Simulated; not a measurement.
# What PBEsol and HSE06 cost for MgSe

The system is a periodic cell of composition MgSe. A run at the HSE06 level (64 atoms, 1×1×1 k mesh) needed 7.6 min, on 7 threads of an Arm Neoverse V2.

Cell: 64 atoms, space group Fm-3m, edges of 10.899 Å, angles of 90°, 20.23 Å³ per atom. Single points with forces, populations and analysis of states, computed with an electronic-structure code. Settings: no spin polarisation.

| Method | Basis | k mesh | Gap (eV) | Wall time | Hardware | Notes |
| --- | --- | --- | --- | --- | --- | --- |
| PBEsol | PAW, 420 eV | 1×1×1 shifted | 2.51 | 10 s | 1 × NVIDIA GB300 + 8 threads, Arm Neoverse V2 | symmetry off; also stress |
| r²SCAN | PAW, 500 eV | 1×1×1 shifted | 3.23 | 13 s | 1 × NVIDIA GB300 + 8 threads, Arm Neoverse V2 | symmetry off |
| HSE06 | PAW, 420 eV | 1×1×1 | 2.67 | 7.6 min | 7 threads, Arm Neoverse V2 |  |
| HSE06 | PAW, 420 eV | 1×1×1 shifted | 3.46 | 52 s | 1 × NVIDIA GB300 + 8 threads, Arm Neoverse V2 | symmetry off |

No ratio to PBEsol is drawn for r²SCAN, HSE06 (CPU) or HSE06 (GPU), since the runs differ in hardware or settings. From PBEsol to HSE06 (GPU) the gap goes from 2.51 to 3.46 eV.

The HSE06 (CPU) run was launched with `dft run in.yaml --threads 7 --pin off --max-ram 13300MiB --runs-dir r --events-out ev --progress --plain`.

Each time is the wall time of a single run on a host shared with other jobs, which makes it rough. Other jobs may have used the GPU too. The program was a development build of December 2026, and later builds may differ in speed. Gaps are read on the k mesh, which can miss the band edges. The results hold for the settings shown, and need not be converged.
